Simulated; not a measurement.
# LiGeN3H: results and run times by method

LiGeN3H has 6 atoms, and is taken here with a charge of −1 and with spin multiplicity 1. A run at the r²SCAN-D4/def2-SVPD level (118 basis functions) needed 2.5 s, on 2 threads of an Arm Neoverse V1.

Neighbour distances: Ge–N 1.64 Å, N–N 1.15 Å, Li–N 2.03 to 2.45 Å, Li–H 1.47 Å. Single points, run with an electronic-structure code. Each run used 2 threads of an Arm Neoverse V1.

| Method | Basis | Energy (hartree) | Wall time | Notes |
| --- | --- | --- | --- | --- |
| r²SCAN-D4 | def2-SVPD (118 functions) | −2248.87134 | 2.5 s | no search from other starts |
| HF | STO-3G (39 functions) | −2220.76081 | 0.18 s |  |

No ratio is drawn from the two times, since the runs differ in settings.

The r²SCAN-D4/def2-SVPD run was launched with `dft run input.yaml --threads 2 --pin off --max-ram 4350MiB --events-out events.jsonl --progress --plain --runs-dir runs`.

Each time is the wall time of a single run on a shared host, where other jobs can slow it. The program was a development build of December 2026, and later builds may differ in speed. Unless noted, its times include a search for a lower state from other starts. The results hold for the settings shown, and need not be converged.
